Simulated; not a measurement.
# What PBE and r²SCAN cost for GdCBr

The system is a periodic cell of composition GdCBr. A run at the r²SCAN level (24 atoms, 3×3×2 shifted k mesh) finished in 61 s, on 8 threads of an Intel Xeon Platinum 8488C (Sapphire Rapids). Every run below took under five minutes.

Cell: 24 atoms, space group C2/m, edges of 7.746, 8.105 and 10.917 Å, angles of 98.2°, 90° and 118.5°, 24.75 Å³ per atom. Single point with forces, stress and populations, computed with an electronic-structure code. Settings: plane waves to 420 eV with PAW; a 3×3×2 shifted k mesh; spin-polarised. PBE took 26 s on 8 threads of an Intel Xeon Platinum 8259CL (Cascade Lake). Result: no gap, pressure 0.1 GPa, largest force 0.080 eV/Å, net moment 54.67 μB.

Another cell: 24 atoms, space group C2/m, edges of 7.692, 8.052 and 10.294 Å, angles of 98.4°, 90° and 118.5°, 23.01 Å³ per atom. Single point with forces, stress, populations and fields on a grid, run with an electronic-structure code. Settings: plane waves to 500 eV with PAW; a 3×3×2 shifted k mesh; spin-polarised. r²SCAN took 61 s on 8 threads of an Intel Xeon Platinum 8488C (Sapphire Rapids). Result: no gap, pressure 0.0 GPa, largest force 0.154 eV/Å, net moment 55.40 μB.

The r²SCAN run was launched with `dft run input.yaml --threads 8 --pin off --max-ram 14336MiB --backend cpu --events-out ev --progress --plain --runs-dir out`.

Times are wall-clock times, each measured once on a shared host, where other jobs can slow it. The times of the program are those of a development build of December 2026. Some runs may not have reached the lowest state. Results belong to these settings; their convergence is not shown here.
